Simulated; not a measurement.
# CH9AlGaNO at 2 levels of theory: results, times and hardware

CH9AlGaNO has 14 atoms, and is taken here as neutral and with spin multiplicity 1. A run at the r²SCAN-D4/def2-SVP level (137 basis functions) finished in 5.1 s, on 2 threads of an Intel Xeon at 2.5 GHz (Skylake/Cascade Lake). Every run below took under ten seconds.

Neighbour distances include: Ga–Al 2.78 Å, Ga–O 1.74 Å, Al–N 2.06 Å, Al–C 2.01 Å. Single points, computed with an electronic-structure code. Hardware for each run: 2 threads of an Intel Xeon at 2.5 GHz (Skylake/Cascade Lake).
- r²SCAN-D4 (def2-SVP, 137 functions; no search from other starts): 5.1 s; energy −2340.23703 hartree
- HF (STO-3G, 51 functions): 2.7 s; energy −2310.08202 hartree

No cost ratio is given, since the runs differ in settings.

The r²SCAN-D4/def2-SVP run was launched with `dft run input.yaml --threads 2 --pin off --max-ram 4350MiB --events-out events.jsonl --progress --plain --runs-dir runs`.

Times are wall-clock times, each measured once on a host shared with other jobs, which makes it rough. The program was a development build of December 2026, and later builds may differ in speed. Unless noted, its times include a search for a lower state from other starts. The results hold for the settings shown, and need not be converged.
